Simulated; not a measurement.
# CBrGeLi: results and run times by method

CBrGeLi (SMILES [Li]1[C][Ge]<-[Br]1) has 4 atoms, and is taken here as neutral and with spin multiplicity 3, which need not be its ground state. A run at the r²SCAN-D4/def2-SVP level (87 basis functions) finished in 20 s, on 1 thread of an AMD EPYC (Zen 3).

Neighbour distances: Ge–Br 2.63 Å, Ge–C 1.90 Å, Li–Br 2.53 Å, Li–C 1.96 Å. Single points, computed with an electronic-structure code. Settings: unrestricted. Hardware for each run: 1 thread of an AMD EPYC (Zen 3).

| Method | Basis | Energy (hartree) | Wall time | Notes |
| --- | --- | --- | --- | --- |
| r²SCAN-D4 | def2-SVP (87 functions) | −4696.06339 | 20 s | no search from other starts |
| HF | STO-3G (46 functions) | −4641.10959 | 8.8 s |  |

No ratio is drawn from the two times, since the runs differ in settings. A busy host probably lengthened the run of HF/STO-3G.

The r²SCAN-D4/def2-SVP run was launched with `dft run input.yaml --threads 1 --pin off --max-ram 2610MiB --events-out events.jsonl --progress --plain --runs-dir runs`.

Times are wall-clock times, each measured once on a host shared with other jobs, which makes it rough. The program was a development build of December 2026, and later builds may differ in speed. Unless noted, its times include a search for a lower state from other starts. Results belong to these settings; their convergence is not shown here.
